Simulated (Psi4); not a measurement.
# The cost of calculations on Si2Cl6

Si2Cl6 has 8 atoms, and is taken here with a charge of +1 and with spin multiplicity 2. A run at the MP2/def2-TZVP level (296 basis functions) needed 28 s in Psi4, on 1 thread of an Intel Xeon Platinum 8488C (Sapphire Rapids). Every run below took under five minutes.

Neighbour distances: Si–Cl 2.03 Å, Si–Si 2.33 Å. Single points, run with Psi4 1.11. Settings: def2-TZVP (296 functions); unrestricted; density fitting.

| Method | Energy (hartree) | Correlation energy (hartree) | Wall time | Hardware | Notes |
| --- | --- | --- | --- | --- | --- |
| PBE | −3338.83968 | – | 94 s | 1 thread, Intel Xeon Platinum 8488C (Sapphire Rapids) | also forces |
| revPBE | −3339.62107 | – | 77 s | 1 thread, Intel Xeon Platinum 8488C (Sapphire Rapids) |  |
| r²SCAN | −3340.02644 | – | 2.2 min | 1 thread, Intel Xeon 6975P-C (Granite Rapids) | also forces |
| HF | −3334.90779 | – | 22 s | 1 thread, Intel Xeon Platinum 8488C (Sapphire Rapids) |  |
| B3LYP | −3340.35156 | – | 65 s | 1 thread, Intel Xeon 6975P-C (Granite Rapids) | also forces |
| HSE06 | −3339.23739 | – | 1.8 min | 1 thread, Intel Xeon 6975P-C (Granite Rapids) |  |
| ωB97M-V | −3340.08039 | – | 3.6 min | 1 thread, Intel Xeon 6975P-C (Granite Rapids) |  |
| DSD-PBEP86 | −3337.78915 | – | 59 s | 1 thread, Intel Xeon 6975P-C (Granite Rapids) | 40 frozen orbitals; density fitting for correlation |
| MP2 | −3336.22744 | −1.31965 | 28 s | 1 thread, Intel Xeon Platinum 8488C (Sapphire Rapids) | 40 frozen orbitals; density fitting for correlation |

No ratio to PBE is drawn for the higher levels, since the runs differ in hardware or settings.

The MP2 run was launched with `psi4 calc.in calc.out -n 1`.

Times are wall-clock times, each measured once on a host shared with other jobs, which makes it rough. The results hold for the settings shown, and need not be converged.
